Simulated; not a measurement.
# PtTl2: results and run times by method

The system is a crystal of composition PtTl2. A relaxation of cell and atoms at the r²SCAN level (6 atoms, 8×8×8 k mesh) needed 3.2 min, on 1 thread of an Arm Neoverse V2. Every run below took under ten minutes.

Starting cell: 6 atoms, space group I4/mcm, edges of 5.569 Å, angles of 104.5°, 104.5° and 120°, 21.58 Å³ per atom. Relaxations of cell and atoms, run with an electronic-structure code. Settings: an 8×8×8 k mesh; no spin polarisation.
- PBE (plane waves to 420 eV with PAW; also fields on a grid): 4.9 min on 1 thread of an Intel Xeon at 2.5 GHz (Skylake/Cascade Lake); relaxed volume 23.40 Å³/atom, no gap
- PBEsol (plane waves to 420 eV with PAW): 93 s on 1 thread of an Arm Neoverse V1; relaxed volume 21.82 Å³/atom, no gap
- r²SCAN (plane waves to 500 eV with PAW): 3.2 min on 1 thread of an Arm Neoverse V2; relaxed volume 22.57 Å³/atom, no gap

No ratio to PBE is drawn for r²SCAN, since the runs differ in hardware and settings.

The r²SCAN run was launched with `dft run input.yaml --threads 1 --pin off --max-ram 2560MiB --backend cpu --events-out ev --progress --plain --runs-dir out`.

Times are wall-clock times, each measured once on a shared host, where other jobs can slow it. The program was a development build of December 2026, and later builds may differ in speed. The results hold for the settings shown, and need not be converged.
